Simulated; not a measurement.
# Timings for C4H6FNSe: r²SCAN, CCSD(T) and more

C4H6FNSe (SMILES CC(F)[Se]CC#N) has 13 atoms, and is taken here as neutral and with spin multiplicity 1. A run at the CCSD(T)/def2-SVP level (146 basis functions) finished in 67 s, on 2 threads of an Intel Xeon at 2.7 GHz. Every run below took under five minutes.

Neighbour distances include: C–Se 1.98 Å, C–F 1.38 Å, C–N 1.16 Å, C–C 1.46 to 1.51 Å. Single points, run with an electronic-structure code. Each run used 2 threads of an Intel Xeon at 2.7 GHz.

| Method | Basis | Energy (hartree) | Correlation energy (hartree) | HOMO–LUMO gap (eV) | Dipole (D) | Wall time | Notes |
| --- | --- | --- | --- | --- | --- | --- | --- |
| PBE0 | def2-SVPD (212 functions) | −2711.02456 | – | 6.06 | 2.98 | 10 s | also forces |
| MP2 | def2-TZVPP (318 functions) | −2710.17232 | −1.37301 | – | – | 23 s | 15 frozen orbitals |
| CCSD(T) | def2-SVP (146 functions) | −2709.33470 | −1.19905 | – | – | 67 s | 15 frozen orbitals |

No ratio to PBE0/def2-SVPD is drawn for MP2/def2-TZVPP or CCSD(T)/def2-SVP, since the runs differ in settings.

Another geometry was used too. Neighbour distances include: C–Se 1.99 to 2.00 Å, C–F 1.37 Å, C–N 1.14 Å, C–C 1.43 to 1.51 Å. Single point, computed with an electronic-structure code. Settings: def2-SVP (146 functions); no search from other starts. r²SCAN-D4 took 2.4 s on 2 threads of an Intel Xeon at 2.7 GHz. Result: energy −2711.45297 hartree.

The CCSD(T)/def2-SVP run was launched with `dft run input.yaml --threads 2 --pin off --max-ram 5220MiB --events-out events.jsonl --progress --plain --runs-dir runs`.

Times are wall-clock times, each measured once on a shared host, where other jobs can slow it. The program was a development build of December 2026, and later builds may differ in speed. Unless noted, its times include a search for a lower state from other starts. The results hold for the settings shown, and need not be converged.
